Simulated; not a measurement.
# What PBE and r²SCAN cost for WO2F

The system is a crystal of composition WO2F. A relaxation of cell and atoms at the r²SCAN level (8 atoms, 4×4×4 k mesh) needed 9.6 min, on 1 thread of an Arm Neoverse V1.

Starting cell: 8 atoms, space group Cc, edges of 5.560, 5.560 and 5.752 Å, angles of 120.9°, 120.9° and 60.9°, 15.59 Å³ per atom. Relaxations of cell and atoms, computed with an electronic-structure code. Settings: a 4×4×4 k mesh.

| Method | Basis | Relaxed volume (Å³/atom) | Gap (eV) | Net moment (μB) | Wall time | Hardware | Notes |
| --- | --- | --- | --- | --- | --- | --- | --- |
| PBE | PAW, 420 eV | 14.78 | none | – | 78 s | 1 thread, virtual AMD Turin (Zen 5) | no spin polarisation |
| r²SCAN | PAW, 500 eV | 14.44 | none | 0.97 | 9.6 min | 1 thread, Arm Neoverse V1 | spin-polarised; also populations |

No cost ratio is given, since the runs differ in hardware and settings.

The r²SCAN run was launched with `dft run input.yaml --threads 1 --pin off --max-ram 3072MiB --backend cpu --events-out ev --progress --plain --runs-dir out`.

Times are wall-clock times, each measured once on a shared host, where other jobs can slow it. The program was a development build of December 2026, and later builds may differ in speed. Some runs may not have reached the lowest state. The results hold for the settings shown, and need not be converged.
